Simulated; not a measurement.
# The cost of calculations on CH6GeNO

CH6GeNO (SMILES C[O][GeH][NH2]) has 10 atoms, and is taken here as neutral and with spin multiplicity 2. A run at the CCSD(T)/def2-TZVPP level (225 basis functions) needed 20 s, on one NVIDIA H100 GPU and 2 threads of an AMD EPYC 7R13 (Zen 3). Every run below took under a minute.

Neighbour distances include: Ge–O 1.78 Å, Ge–N 1.84 Å, C–O 1.41 Å, Ge–H 1.57 Å. Single points, computed with an electronic-structure code. Settings: unrestricted.

| Method | Basis | Energy (hartree) | Correlation energy (hartree) | Dipole (D) | Wall time | Hardware | Notes |
| --- | --- | --- | --- | --- | --- | --- | --- |
| BLYP-D4 | def2-TZVPP (225 functions) | −2248.77096 | – | – | 4.1 s | 2 threads, AMD EPYC 7R13 (Zen 3) |  |
| revPBE-D4 | def2-TZVPP (225 functions) | −2248.55875 | – | – | 4.1 s | 2 threads, AMD EPYC 7R13 (Zen 3) |  |
| B97M-V | def2-TZVPP (225 functions) | −2248.33083 | – | – | 16 s | 2 threads, AMD EPYC 7R13 (Zen 3) |  |
| r²SCAN-D4 | def2-TZVPP (225 functions) | −2248.65374 | – | 0.83 | 10 s | 2 threads, AMD EPYC 7R13 (Zen 3) | also forces |
| HSE06-D4 | def2-TZVPP (225 functions) | −2248.29168 | – | – | 7.5 s | 2 threads, AMD EPYC 7R13 (Zen 3) |  |
| PBE0-D4 | def2-TZVPP (225 functions) | −2248.30007 | – | – | 7.0 s | 2 threads, AMD EPYC 7R13 (Zen 3) |  |
| ωB97X-V | def2-TZVPP (225 functions) | −2248.50336 | – | – | 16 s | 2 threads, AMD EPYC 7R13 (Zen 3) |  |
| B2PLYP | def2-TZVPP (225 functions) | −2248.25285 | – | – | 11 s | 2 threads, AMD EPYC 7R13 (Zen 3) | 12 frozen orbitals |
| MP2 | def2-QZVPP (440 functions) | −2247.33069 | −1.17438 | – | 10 s | 1 × NVIDIA H100 + 2 threads, AMD EPYC 7R13 (Zen 3) | 12 frozen orbitals |
| RPA@PBE | def2-TZVPP (225 functions) | −2247.42615 | −1.39040 | – | 13 s | 2 threads, AMD EPYC 7R13 (Zen 3) | 12 frozen orbitals |
| CCSD(T) | def2-TZVPP (225 functions) | −2247.03043 | −0.92497 | – | 20 s | 1 × NVIDIA H100 + 2 threads, AMD EPYC 7R13 (Zen 3) | 12 frozen orbitals |

No ratio to BLYP-D4/def2-TZVPP is drawn for the higher levels, because of different hardware or settings or searches for a lower state.

The CCSD(T)/def2-TZVPP run was launched with `dft run in.yaml --threads 2 --pin off --events-out ev --progress --plain --max-ram 32768MiB --backend cuda --devices 0, --max-vram 18GiB`.

Times are wall-clock times, each measured once on a host shared with other jobs, which makes it rough. Other jobs may have used the GPU too. The times of the program are those of a development build of December 2026. Unless noted, its times include a search for a lower state from other starts. Results belong to these settings; their convergence is not shown here.
